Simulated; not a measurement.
# The cost of calculations on CH3O3S

CH3O3S has 8 atoms, and is taken here with a charge of +1 and with spin multiplicity 1. A run at the ωB97/aug-pcseg-2 level (303 basis functions) needed 18 s, on 4 threads of an Arm Neoverse N1.

Neighbour distances: S–O 1.42 to 1.59 Å, C–S 1.72 Å, O–H 0.97 Å, C–H 1.08 Å. Single points, computed with an electronic-structure code. Hardware for each run: 4 threads of an Arm Neoverse N1.
- r²SCAN+rVV10 (def2-SVPD, 140 functions; also forces): 7.5 s; energy −662.73171 hartree
- B3LYP-D3(BJ) (6-31G, 55 functions): 1.1 s; energy −662.88104 hartree
- ωB97 (aug-pcseg-2, 303 functions; also forces): 18 s; energy −663.38616 hartree

No ratio to r²SCAN+rVV10/def2-SVPD is drawn for B3LYP-D3(BJ)/6-31G or ωB97/aug-pcseg-2, since the runs differ in settings.

The ωB97/aug-pcseg-2 run was launched with `dft run in.yaml --threads 4 --pin off --events-out ev --progress --plain --max-ram 10444MiB`.

Each time is the wall time of a single run on a shared host, where other jobs can slow it. The program was a development build of December 2026, and later builds may differ in speed. Unless noted, its times include a search for a lower state from other starts. Results belong to these settings; their convergence is not shown here.
